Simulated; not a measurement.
# The cost of calculations on Ca3NbGa3Si2O14

The system is a periodic cell of composition Ca3NbGa3Si2O14. A run at the r²SCAN level (23 atoms, 3×3×5 k mesh) finished in 2.2 min, on 1 thread of an Arm Neoverse V1. Every run below took under five minutes.

Cell: 23 atoms, space group P321, edges of 8.204, 8.204 and 5.038 Å, angles of 90°, 90° and 120°, 12.77 Å³ per atom. Single points with forces, stress, populations and field gradients, computed with an electronic-structure code. Settings: a 3×3×5 k mesh; no spin polarisation. Each run used 1 thread of an Arm Neoverse V1.

| Method | Basis | Gap (eV) | Pressure (GPa) | Largest force (eV/Å) | Wall time | Notes |
| --- | --- | --- | --- | --- | --- | --- |
| PBE | PAW, 420 eV | 3.51 | −1.1 | 0.422 | 70 s | also fields on a grid |
| r²SCAN | PAW, 500 eV | 3.98 | −6.2 | 0.562 | 2.2 min |  |

No ratio is drawn from the two times, since the runs differ in settings.

The r²SCAN run was launched with `dft run input.yaml --threads 1 --pin off --max-ram 2560MiB --backend cpu --events-out ev --progress --plain --runs-dir out`.

Times are wall-clock times, each measured once on a host shared with other jobs, which makes it rough. The program was a development build of December 2026, and later builds may differ in speed. Gaps are read on the k mesh, which can miss the band edges. The results hold for the settings shown, and need not be converged.
